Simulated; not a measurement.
How long does CCSD(T) take for SnGeH2O?

SnGeH2O (SMILES [O+]1=[Sn][GeH2]1) has 5 atoms, and is taken here with a charge of +1 and with spin multiplicity 2. A run at the CCSD(T)/def2-SVP level (82 basis functions) took 38 s, on 1 thread of an Intel Xeon at 2.7 GHz.

Neighbour distances: Sn–Ge 2.93 Å, Sn–O 2.01 Å, Ge–O 1.78 Å, Ge–H 1.53 Å. Single points, computed with an electronic-structure code. Settings: unrestricted; core potential. Each one ran with 1 thread of an Intel Xeon at 2.7 GHz.

Method   Basis                       Energy (hartree)  Correlation energy (hartree)  Wall time  Notes
PBE0     def2-TZVPD (168 functions)  −2367.16707       –                             14 s       also forces
MP2      def2-TZVPP (157 functions)  −2365.30614       −0.76145                      30 s       14 frozen orbitals
CCSD(T)  def2-SVP (82 functions)     −2364.68266       −0.51289                      38 s       14 frozen orbitals

No ratio to PBE0/def2-TZVPD is drawn for MP2/def2-TZVPP or CCSD(T)/def2-SVP, since the runs differ in settings.

The CCSD(T)/def2-SVP run was launched with:
    dft run input.yaml --threads 1 --pin off --max-ram 2610MiB --events-out events.jsonl --progress --plain --runs-dir runs

Times are wall-clock times, each measured once on a host shared with other jobs, which makes it rough. The times of the program are those of a development build of December 2026. Unless noted, its times include a search for a lower state from other starts. The results hold for the settings shown, and need not be converged.
